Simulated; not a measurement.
NbInS2: results and run times by method

The system is a crystal of composition NbInS2. A relaxation of cell and atoms at the r²SCAN level (4 atoms, 15×15×6 k mesh) took 3.7 min, on 1 thread of an Arm Neoverse V1. Every run below took under five minutes.

Starting cell: 4 atoms, space group P-6m2, edges of 3.339, 3.339 and 8.746 Å, angles of 90°, 90° and 120°, 21.11 Å³ per atom. Relaxations of cell and atoms, run with an electronic-structure code. Settings: a 15×15×6 k mesh; no spin polarisation.

Method  Basis        Relaxed volume (Å³/atom)  Gap (eV)  Wall time  Hardware
PBE     PAW, 420 eV  21.39                     none      90 s       1 thread, Arm Neoverse V2
r²SCAN  PAW, 500 eV  20.83                     none      3.7 min    1 thread, Arm Neoverse V1

No cost ratio is given, since the runs differ in hardware and settings.

The r²SCAN run was launched with:
    dft run input.yaml --threads 1 --pin off --max-ram 2560MiB --backend cpu --events-out ev --progress --plain --runs-dir out

Times are wall-clock times, each measured once on a host shared with other jobs, which makes it rough. The times of the program are those of a development build of December 2026. The results hold for the settings shown, and need not be converged.
